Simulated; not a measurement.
# The cost of calculations on SiP2H2F

SiP2H2F (SMILES F[SiH]P=P) has 6 atoms, and is taken here as neutral and with spin multiplicity 2. A run at the r²SCAN-D4/def2-SVP level (78 basis functions) finished in 2.5 s, on 1 thread of an Intel Xeon 6975P-C (Granite Rapids). Every run below took under ten seconds.

Neighbour distances include: P–P 2.11 Å, Si–P 2.12 Å, Si–F 1.61 Å, P–H 1.40 Å. Single points, computed with an electronic-structure code. Settings: unrestricted. Each run used 1 thread of an Intel Xeon 6975P-C (Granite Rapids).
- r²SCAN-D4 (def2-SVP, 78 functions; no search from other starts): 2.5 s; energy −1072.73734 hartree
- HF (STO-3G, 34 functions): 0.38 s; energy −1058.56475 hartree

No cost ratio is given, since the runs differ in settings. ⟨S²⟩ of the unrestricted determinant reaches 1.31, against 0.75 for a pure spin state.

The r²SCAN-D4/def2-SVP run was launched with `dft run input.yaml --threads 1 --pin off --max-ram 2610MiB --events-out events.jsonl --progress --plain --runs-dir runs`.

Each time is the wall time of a single run on a shared host, where other jobs can slow it. The program was a development build of December 2026, and later builds may differ in speed. Unless noted, its times include a search for a lower state from other starts. The results hold for the settings shown, and need not be converged.
